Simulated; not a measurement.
# LiBH2O at 6 levels of theory: results, times and hardware

LiBH2O has 5 atoms, and is taken here as neutral and with spin multiplicity 1. A run at the CCSD(T)/def2-TZVPP level (109 basis functions) finished in 3.3 s, on 2 threads of an Intel Xeon Platinum 8259CL (Cascade Lake).

Neighbour distances: B–O 1.25 Å, Li–O 1.67 Å, H–H 0.75 Å. No bond of normal length joins LiBO and H2, which come within 2.03 Å. Single points, run with an electronic-structure code. Settings: def2-TZVPP (109 functions). Each run used 2 threads of an Intel Xeon Platinum 8259CL (Cascade Lake).
- PBE-D4: 0.90 s; energy −108.70133 hartree
- r²SCAN-D4: 1.4 s; energy −108.78848 hartree
- B3LYP-D4: 1.4 s; energy −108.87532 hartree
- PBE0-D4: 1.1 s; energy −108.70910 hartree, HOMO–LUMO gap 3.68 eV
- ωB97M-V: 3.3 s; energy −108.81088 hartree
- CCSD(T) (2 frozen orbitals): 3.3 s; energy −108.64281 hartree, correlation energy −0.41744 hartree

At the same numerical settings on the same kind of machine, ωB97M-V took about 2.3 times as long as r²SCAN-D4, and CCSD(T) about 2.3 times.

The CCSD(T) run was launched with `dft run in.yaml --threads 2 --pin off --events-out ev --progress --plain --max-ram 4352MiB`.

Times are wall-clock times, each measured once on a shared host, where other jobs can slow it. The program was a development build of December 2026, and later builds may differ in speed. Unless noted, its times include a search for a lower state from other starts. The results hold for the settings shown, and need not be converged.
